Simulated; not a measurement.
Timings for CH3InSe: r²SCAN and PBE0

CH3InSe (SMILES C[Se][In]) has 6 atoms, and is taken here as neutral and with spin multiplicity 3, which need not be its ground state. A run at the PBE0/def2-TZVPD level (177 basis functions) needed 35 s, on 1 thread of an Arm Neoverse V2. Every run below took under a minute.

Neighbour distances: In–Se 2.63 Å, C–Se 1.97 Å, C–H 1.10 Å. Single point, computed with an electronic-structure code. Settings: def2-TZVPD (177 functions); unrestricted; core potential. PBE0 took 35 s on 1 thread of an Arm Neoverse V2. Result: energy −2631.24186 hartree.

Another geometry was used too. Neighbour distances: In–Se 2.70 Å, C–Se 1.98 Å, C–H 1.09 to 1.10 Å. Single point, run with an electronic-structure code. Settings: def2-SVP (87 functions); unrestricted; no search from other starts; core potential. r²SCAN-D4 took 5.7 s on 1 thread of an Arm Neoverse V2. Result: energy −2631.27009 hartree.

The PBE0/def2-TZVPD run was launched with:
    dft run input.yaml --threads 1 --pin off --max-ram 2610MiB --events-out events.jsonl --progress --plain --runs-dir runs

Each time is the wall time of a single run on a shared host, where other jobs can slow it. The program was a development build of December 2026, and later builds may differ in speed. Unless noted, its times include a search for a lower state from other starts. Results belong to these settings; their convergence is not shown here.
